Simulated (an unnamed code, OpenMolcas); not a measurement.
# The cost of calculations on GeH2Cl2

GeH2Cl2 has 5 atoms, and is taken here with a charge of −1 and with spin multiplicity 2. A run at the CCSD(T)/def2-SVPD level (108 basis functions) finished in 3.5 min in the unnamed code, on 1 thread of an Arm Neoverse V1.

Neighbour distances: Ge–Cl 2.14 Å, Ge–H 1.53 Å. Single points, computed with the unnamed code. Settings: def2-SVPD (108 functions); unrestricted. Each run used 1 thread of an Arm Neoverse V1.

| Method | Energy (hartree) | Correlation energy (hartree) | Wall time | Notes |
| --- | --- | --- | --- | --- |
| BLYP | −2998.16272 | – | 22 s |  |
| PBE | −2997.42990 | – | 23 s |  |
| r²SCAN | −2998.06226 | – | 56 s |  |
| HF | −2995.01639 | – | 29 s |  |
| B3LYP | −2998.20009 | – | 34 s |  |
| PBE0 | −2997.55839 | – | 38 s |  |
| ωB97M-V | −2997.95690 | – | 4.9 min |  |
| MP2 | −2995.55605 | −0.53966 | 25 s | 19 frozen orbitals |
| CCSD(T) | −2995.60239 | −0.58600 | 3.5 min | 19 frozen orbitals |

No ratio to PBE is drawn for the higher levels, because of different settings or searches for a lower state. The highest filled level lies above zero in at least one run, where the extra charge is then held only by the finite basis. MP2 gives 92 % of the correlation energy of CCSD(T). The T1 diagnostic reaches 0.048, so coupled cluster is less dependable here than usual.

The geometry is the same as above. Single points, computed with OpenMolcas 26.06. Settings: def2-SVPD (108 functions); unrestricted. Each one ran with 1 thread of an Intel Xeon 6975P-C (Granite Rapids).

| Method | Energy (hartree) |
| --- | --- |
| PBE | −2997.42989 |
| r²SCAN | −2998.06212 |
| HF | −2995.01639 |
| PBE0 | −2997.55838 |

The highest filled level lies above zero in at least one run, where the extra charge is then held only by the finite basis.

The CCSD(T) run was launched with `dft run in.yaml --threads 1 --pin off --max-ram 3480MiB --events-out events.jsonl --progress --plain --runs-dir runs`.

Each time is the wall time of a single run on a shared host, where other jobs can slow it. The unnamed code was a development build of December 2026, and later builds may differ in speed. Unless noted, its times include a search for a lower state from other starts. Results belong to these settings; their convergence is not shown here.
